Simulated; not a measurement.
# The cost of calculations on C2H3Si2

C2H3Si2 has 7 atoms, and is taken here with a charge of −1 and with spin multiplicity 1. A run at the CCSD(T)/def2-TZVPPD level (221 basis functions) finished in 79 s, on 2 threads of an Arm Neoverse V1. Every run below took under five minutes.

Neighbour distances: Si–Si 2.33 Å, Si–C 1.78 to 2.06 Å, Si–H 1.52 Å, C–H 1.09 to 1.10 Å. Single points, run with an electronic-structure code. Settings: def2-TZVPPD (221 functions). Hardware for each run: 2 threads of an Arm Neoverse V1.

| Method | Energy (hartree) | Correlation energy (hartree) | HOMO–LUMO gap (eV) | Wall time | Notes |
| --- | --- | --- | --- | --- | --- |
| PBE-D4 | −656.56855 | – | – | 3.3 s |  |
| r²SCAN-D4 | −656.85563 | – | – | 7.0 s |  |
| B3LYP-D4 | −657.00402 | – | – | 4.5 s |  |
| PBE0-D4 | −656.61834 | – | 3.77 | 4.4 s |  |
| ωB97M-V | −656.87890 | – | – | 16 s |  |
| CCSD(T) | −655.88656 | −0.63925 | – | 79 s | 12 frozen orbitals |

With matching settings and hardware, r²SCAN-D4 took about 2.2 times as long as PBE-D4, ωB97M-V about 4.8 times and CCSD(T) about 24 times.

The CCSD(T) run was launched with `dft run in.yaml --threads 2 --pin off --events-out ev --progress --plain --max-ram 4352MiB`.

Times are wall-clock times, each measured once on a host shared with other jobs, which makes it rough. The program was a development build of December 2026, and later builds may differ in speed. Unless noted, its times include a search for a lower state from other starts. The results hold for the settings shown, and need not be converged.
